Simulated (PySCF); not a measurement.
The cost of calculations on C7H10ClF

C7H10ClF (SMILES FC1CCC2C(Cl)CC12) has 19 atoms, and is taken here as neutral and with spin multiplicity 1. An NMR calculation at the PBE0/pcSseg-1 level (210 basis functions) finished in 91 s in PySCF, on 1 thread of an Intel Xeon at 2.5 GHz.

Neighbour distances: C–Cl 1.78 Å, C–F 1.38 Å, C–C 1.52 to 1.56 Å, C–H 1.10 Å. TDDFT calculation with polarisability, computed with PySCF 2.14.0 (with in-house routines). Settings: def2-SVPD (270 functions); density fitting; continuum solvent, tetrahydrofuran. CAM-B3LYP (6 singlets) took 2.6 min on 1 thread of an Intel Xeon at 2.5 GHz. Result: lowest singlet excitation 7.21 eV, HOMO–LUMO gap 10.87 eV.

The geometry is the same as above. NMR calculation, computed with PySCF 2.14.0 (with in-house routines). Settings: pcSseg-1 (210 functions); density fitting; continuum solvent, tetrahydrofuran. PBE0 took 91 s on 1 thread of an Intel Xeon at 2.5 GHz. Result: mean C shielding 134.2 ppm, mean H shielding 28.69 ppm, HOMO–LUMO gap 8.76 eV.

Each time is the wall time of a single run on a shared host, where other jobs can slow it. The results hold for the settings shown, and need not be converged.
